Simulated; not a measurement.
# What wPBEh and r²SCAN50 cost for C2H6F3NSi

C2H6F3NSi has 13 atoms, and is taken here with a charge of +1 and with spin multiplicity 2. A run at the r²SCAN50-D4/6-31G level (79 basis functions) finished in 5.0 s, on 4 threads of an Arm Neoverse V1. Every run below took under a minute.

Neighbour distances: Si–F 1.58 Å, Si–N 1.67 Å, C–N 1.45 Å, C–H 1.09 to 1.10 Å. Single points, run with an electronic-structure code. Hardware for each run: 4 threads of an Arm Neoverse V1.
- wPBEh (cc-pVTZ, 298 functions; unrestricted): 30 s; energy −723.14694 hartree
- r²SCAN50-D4 (6-31G, 79 functions; restricted open-shell; also forces): 5.0 s; energy −722.89702 hartree

No ratio is drawn from the two times, since the runs differ in settings.

The r²SCAN50-D4/6-31G run was launched with `dft run in.yaml --threads 4 --pin off --events-out ev --progress --plain --max-ram 11315MiB`.

Times are wall-clock times, each measured once on a host shared with other jobs, which makes it rough. The program was a development build of December 2026, and later builds may differ in speed. Unless noted, its times include a search for a lower state from other starts. The results hold for the settings shown, and need not be converged.
